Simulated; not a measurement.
The cost of calculations on C2H6F2Ge

C2H6F2Ge has 11 atoms, and is taken here as neutral and with spin multiplicity 1. A run at the r²SCAN-D4/def2-SVP level (118 basis functions) finished in 2.1 s, on 2 threads of an Arm Neoverse V2.

Neighbour distances include: Ge–F 1.92 Å, C–C 1.33 Å, Ge–H 1.67 Å, F–H 0.96 Å. No bond of normal length joins C2H4, GeHF and HF, which come within 1.67 Å. Single points, computed with an electronic-structure code. Each one ran with 2 threads of an Arm Neoverse V2.

Method     Basis                     Energy (hartree)  Wall time  Notes
r²SCAN-D4  def2-SVP (118 functions)  −2355.87460       2.1 s      no search from other starts
HF         STO-3G (44 functions)     −2325.95927       0.20 s

No cost ratio is given, since the runs differ in settings.

The r²SCAN-D4/def2-SVP run was launched with:
    dft run input.yaml --threads 2 --pin off --max-ram 4350MiB --events-out events.jsonl --progress --plain --runs-dir runs

Each time is the wall time of a single run on a host shared with other jobs, which makes it rough. The times of the program are those of a development build of December 2026. Unless noted, its times include a search for a lower state from other starts. The results hold for the settings shown, and need not be converged.
